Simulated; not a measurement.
What PBE and CCSD(T) cost for C2H14Si3Sn

C2H14Si3Sn has 20 atoms, and is taken here as neutral and with spin multiplicity 1. A run at the CCSD(T)/def2-SVP level (178 basis functions) needed 96 s, on 4 threads of an Intel Xeon at 2.5 GHz, building on an earlier run. Every run below took under five minutes.

Neighbour distances include: Sn–Si 2.59 Å, Sn–C 2.20 Å, C–C 1.53 Å, Si–H 1.51 Å. Single points, run with an electronic-structure code. Settings: no search from other starts. Hardware for each run: 4 threads of an Intel Xeon at 2.5 GHz.

Method      Basis                      Energy (hartree)  Correlation energy (hartree)  HOMO–LUMO gap (eV)  Wall time  Notes
PBE-D4      def2-TZVP (307 functions)  −1166.89475       –                             5.16                7.0 s      core potential; started from an earlier run
revPBE-D4   def2-TZVP (307 functions)  −1167.35145       –                             5.21                7.6 s      core potential; started from an earlier run
r²SCAN-D4   def2-TZVP (307 functions)  −1167.41389       –                             5.60                14 s       core potential; started from an earlier run
HF          STO-3G (78 functions)      −6903.14773       –                             16.74               1.6 s
PBE0-D4     def2-TZVP (307 functions)  −1167.01502       –                             6.89                14 s       core potential; started from an earlier run
r²SCAN0-D4  def2-TZVP (307 functions)  −1167.37234       –                             7.14                18 s       core potential; started from an earlier run
MP2         def2-TZVP (307 functions)  −1165.12468       −1.03630                      –                   17 s       21 frozen orbitals; core potential; started from an earlier run
RPA@PBE     def2-TZVP (307 functions)  −1165.79655       −1.79797                      –                   22 s       21 frozen orbitals; core potential; started from an earlier run
CCSD(T)     def2-SVP (178 functions)   −1164.54453       −0.85286                      –                   96 s       21 frozen orbitals; core potential; started from an earlier run

No ratio to PBE-D4/def2-TZVP is drawn for the higher levels, because of different settings or a start from an earlier run.

The CCSD(T)/def2-SVP run was launched with:
    dft run in.yaml --threads 4 --pin off --events-out ev --progress --plain --max-ram 4787MiB

Times are wall-clock times, each measured once on a shared host, where other jobs can slow it. The program was a development build of December 2026, and later builds may differ in speed. Results belong to these settings; their convergence is not shown here.
